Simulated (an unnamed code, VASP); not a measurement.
# What r²SCAN cost for RbLaSn3

The system is a crystal of composition RbLaSn3. A run at the r²SCAN level (10 atoms, 6×6×4 k mesh) took 2.5 min in the unnamed code, on 1 thread of an Intel Xeon at 2.5 GHz (Skylake/Cascade Lake).

Starting cell: 10 atoms, space group P6_3/mmc, edges of 7.570, 7.570 and 7.819 Å, angles of 90°, 90° and 120°, 38.81 Å³ per atom. Relaxation of cell and atoms, run with VASP 6.6.1. Settings: plane waves to 500 eV with PAW (La, Rb_sv, Sn_d); a 6×6×4 k mesh; no spin polarisation; PBE. Result: relaxed volume 38.37 Å³/atom, no gap.

Another cell: 10 atoms, space group P6_3/mmc, edges of 7.631 Å, angles of 90°, 90° and 120°, 38.49 Å³ per atom. Single point with forces and stress, computed with the unnamed code. Settings: plane waves to 500 eV with PAW; a 6×6×4 k mesh; no spin polarisation. r²SCAN took 2.5 min on 1 thread of an Intel Xeon at 2.5 GHz (Skylake/Cascade Lake). Result: no gap, pressure −0.5 GPa, largest force 0.275 eV/Å.

The r²SCAN run was launched with `dft run input.yaml --threads 1 --pin off --max-ram 2560MiB --backend cpu --events-out ev --progress --plain --runs-dir out`.

Times are wall-clock times, each measured once on a shared host, where other jobs can slow it. The unnamed code was a development build of December 2026, and later builds may differ in speed. Results belong to these settings; their convergence is not shown here.
